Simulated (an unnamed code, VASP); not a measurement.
# What HSE06 cost for Li64S33

The system is a supercell of composition Li64S33 with a charge of −2 per cell. A run at the HSE06 level (97 atoms, 1×1×1 shifted k mesh) finished in 18 s in the unnamed code, on one NVIDIA GB200 GPU and 8 threads of an Arm Neoverse V2.

Cell: 97 atoms, edges of 11.314 Å, angles of 90°, 14.93 Å³ per atom. Single points with forces, populations and analysis of states, computed with the unnamed code. Settings: a 1×1×1 shifted k mesh; no spin polarisation; symmetry off. Hardware for each run: one NVIDIA GB200 GPU and 8 threads of an Arm Neoverse V2.

| Method | Basis | Gap (eV) | Largest force (eV/Å) | Wall time |
| --- | --- | --- | --- | --- |
| r²SCAN | PAW, 500 eV | 2.80 | 0.090 | 4.2 s |
| HSE06 | PAW, 420 eV | 3.32 | 0.084 | 18 s |

No ratio is drawn from the two times, since the runs differ in settings.

Cell: 97 atoms, edges of 11.314 Å, angles of 90°, 14.93 Å³ per atom. Its atoms' positions may differ from those above. Single point with forces, stress and fields on a grid, run with VASP 6.6.1. Settings: plane waves to 650 eV with PAW (Li_sv, S); a 1×1×1 shifted k mesh; no spin polarisation; symmetry off. PBEsol result: largest force 0.021 eV/Å.

The HSE06 run was launched with `dft run in.yaml --threads 8 --pin off --max-ram 118750MiB --runs-dir r --events-out ev --progress --plain --backend cuda --devices 0, --max-vram 170GiB`.

Times are wall-clock times, each measured once on a shared host, where other jobs can slow it. Other jobs may have used the GPU too. The unnamed code was a development build of December 2026, and later builds may differ in speed. Gaps lie between the cell's highest filled and lowest empty level on the k mesh. Results belong to these settings; their convergence is not shown here.
